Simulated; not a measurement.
# C4H3F3O2: results and run times by method

C4H3F3O2 (SMILES O=CCC(=O)C(F)(F)F) has 12 atoms, and is taken here as neutral and with spin multiplicity 1. A run at the CCSD(T)/def2-TZVPP level (321 basis functions) took 21 s, on one NVIDIA H100 GPU and 2 threads of an AMD EPYC 7R13 (Zen 3). Every run below took under a minute.

Neighbour distances: C–F 1.32 to 1.34 Å, C–O 1.19 Å, C–C 1.50 to 1.55 Å, C–H 1.09 to 1.11 Å. Single points, run with an electronic-structure code. Hardware for each run: one NVIDIA H100 GPU and 2 threads of an AMD EPYC 7R13 (Zen 3).

| Method | Basis | Energy (hartree) | Correlation energy (hartree) | HOMO–LUMO gap (eV) | Dipole (D) | Wall time | Notes |
| --- | --- | --- | --- | --- | --- | --- | --- |
| LDA | def2-TZVPP (321 functions) | −600.09420 | – | 3.39 | – | 8.0 s |  |
| BLYP-D4 | def2-TZVPP (321 functions) | −604.37351 | – | 3.59 | – | 10 s |  |
| B97M-V | def2-TZVPP (321 functions) | −604.30083 | – | 4.35 | – | 13 s |  |
| r²SCAN-D4 | def2-TZVPP (321 functions) | −604.17096 | – | 4.04 | 3.97 | 11 s | also forces |
| HSE06-D4 | def2-TZVPP (321 functions) | −603.80467 | – | 5.49 | – | 12 s |  |
| PBE0-D4 | def2-TZVPP (321 functions) | −603.83171 | – | 6.28 | – | 11 s |  |
| ωB97X-V | def2-TZVPP (321 functions) | −604.25708 | – | 11.16 | – | 14 s |  |
| PBE-QIDH | def2-TZVPP (321 functions) | −603.73842 | – | – | – | 13 s | 9 frozen orbitals |
| MP2 | def2-QZVPP (603 functions) | −603.50198 | −1.97122 | – | – | 15 s | 9 frozen orbitals |
| RPA@PBE | def2-TZVPP (321 functions) | −604.16248 | −2.76924 | – | – | 14 s | 9 frozen orbitals |
| CCSD(T) | def2-TZVPP (321 functions) | −603.41409 | −1.90929 | – | – | 21 s | 9 frozen orbitals |

No ratio to LDA/def2-TZVPP is drawn for the higher levels, because of different settings or a GPU on a shared host.

The CCSD(T)/def2-TZVPP run was launched with `dft run in.yaml --threads 2 --pin off --events-out ev --progress --plain --max-ram 32768MiB --backend cuda --devices 0, --max-vram 18GiB`.

Each time is the wall time of a single run on a shared host, where other jobs can slow it. Other jobs may have used the GPU too. The times of the program are those of a development build of December 2026. Unless noted, its times include a search for a lower state from other starts. The results hold for the settings shown, and need not be converged.
